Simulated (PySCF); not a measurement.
# The cost of calculations on CeN4H8

CeN4H8 has 13 atoms, and is taken here with a charge of −1 and with spin multiplicity 1. A run at the PBE0 level (129 basis functions) took 10 s in PySCF, on 2 threads of an Arm Neoverse V1, building on an earlier run.

Neighbour distances: Ce–N 2.38 Å, N–H 1.03 Å. Single points with forces, run with PySCF 2.14.0. Settings: Ce lcecp-1-SVP with ECP47, N def2-SVP, H def2-SVP (129 functions); density fitting; one f electron in the core, outside the multiplicity; started from an earlier run. Each one ran with 2 threads of an Arm Neoverse V1.

| Method | Energy (hartree) | HOMO–LUMO gap (eV) | Wall time |
| --- | --- | --- | --- |
| M06-L | −255.98514 | 3.83 | 19 s |
| HF | −254.18553 | 9.69 | 4.8 s |
| CAM-B3LYP | −255.88189 | 6.61 | 14 s |
| PBE0 | −255.75421 | 4.68 | 10 s |

No ratio to M06-L is drawn for CAM-B3LYP or PBE0, because of a start from an earlier run. The highest filled level lies above zero in at least one run, where the extra charge is then held only by the finite basis.

The PBE0 run was launched with `OMP_NUM_THREADS=2 python run.py`.

Times are wall-clock times, each measured once on a host shared with other jobs, which makes it rough. Results belong to these settings; their convergence is not shown here.
